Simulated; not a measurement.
# B2H7 at 3 levels of theory: results, times and hardware

B2H7 has 9 atoms, and is taken here with a charge of −1 and with spin multiplicity 3, which need not be its ground state. A run at the PBE0-D4/def2-TZVPD level (137 basis functions) needed 8.0 s, on 4 threads of an Arm Neoverse V1. Every run below took under a minute.

Neighbour distances: B–H 1.21 to 1.31 Å. Single points, computed with an electronic-structure code. Settings: def2-TZVPD (137 functions); unrestricted; no search from other starts. Hardware for each run: 4 threads of an Arm Neoverse V1.
- PBE-D4 (started from an earlier run): 8.0 s; energy −53.62365 hartree
- r²SCAN-D4 (started from an earlier run): 12 s; energy −53.67345 hartree
- PBE0-D4: 8.0 s; energy −53.62866 hartree

No ratio to PBE-D4 is drawn for r²SCAN-D4 or PBE0-D4, because of different settings or a start from an earlier run. The highest filled level lies above zero in at least one run, where the extra charge is then held only by the finite basis.

The PBE0-D4 run was launched with `dft run in.yaml --threads 4 --pin off --events-out ev --progress --plain --max-ram 3916MiB`.

Times are wall-clock times, each measured once on a shared host, where other jobs can slow it. The times of the program are those of a development build of December 2026. Results belong to these settings; their convergence is not shown here.
